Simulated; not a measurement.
# What PBE and CCSD(T) cost for C2H10BGeN

C2H10BGeN has 15 atoms, and is taken here with a charge of +1 and with spin multiplicity 2. A run at the CCSD(T)/def2-TZVPP level (312 basis functions) finished in 39 s, on one NVIDIA H100 GPU and 2 threads of an AMD EPYC 7R13 (Zen 3). Every run below took under a minute.

Neighbour distances include: Ge–N 1.86 Å, C–N 1.46 Å, B–N 1.39 Å, C–C 1.52 Å. Single points, run with an electronic-structure code. Settings: unrestricted. Each one ran with one NVIDIA H100 GPU and 2 threads of an AMD EPYC 7R13 (Zen 3).

| Method | Basis | Energy (hartree) | Correlation energy (hartree) | Wall time | Notes |
| --- | --- | --- | --- | --- | --- |
| PBE-D4 | def2-TZVPP (312 functions) | −2238.02742 | – | 14 s |  |
| r²SCAN-D4 | def2-TZVPP (312 functions) | −2238.46083 | – | 8.5 s |  |
| B3LYP-D4 | def2-TZVPP (312 functions) | −2238.64554 | – | 10 s |  |
| PBE0-D4 | def2-TZVPP (312 functions) | −2238.10784 | – | 8.0 s |  |
| ωB97M-V | def2-TZVPP (312 functions) | −2238.34880 | – | 20 s |  |
| B2PLYP | def2-TZVPP (312 functions) | −2238.04200 | – | 10 s | 13 frozen orbitals |
| MP2 | def2-QZVPP (617 functions) | −2237.06405 | −1.17676 | 16 s | 13 frozen orbitals |
| CCSD(T) | def2-TZVPP (312 functions) | −2236.80974 | −0.97301 | 39 s | 13 frozen orbitals |

No ratio to PBE-D4/def2-TZVPP is drawn for the higher levels, because of different settings or searches for a lower state.

The CCSD(T)/def2-TZVPP run was launched with `dft run in.yaml --threads 2 --pin off --events-out ev --progress --plain --max-ram 32768MiB --backend cuda --devices 0, --max-vram 18GiB`.

Each time is the wall time of a single run on a shared host, where other jobs can slow it. Other jobs may have used the GPU too. The program was a development build of December 2026, and later builds may differ in speed. Unless noted, its times include a search for a lower state from other starts. Results belong to these settings; their convergence is not shown here.
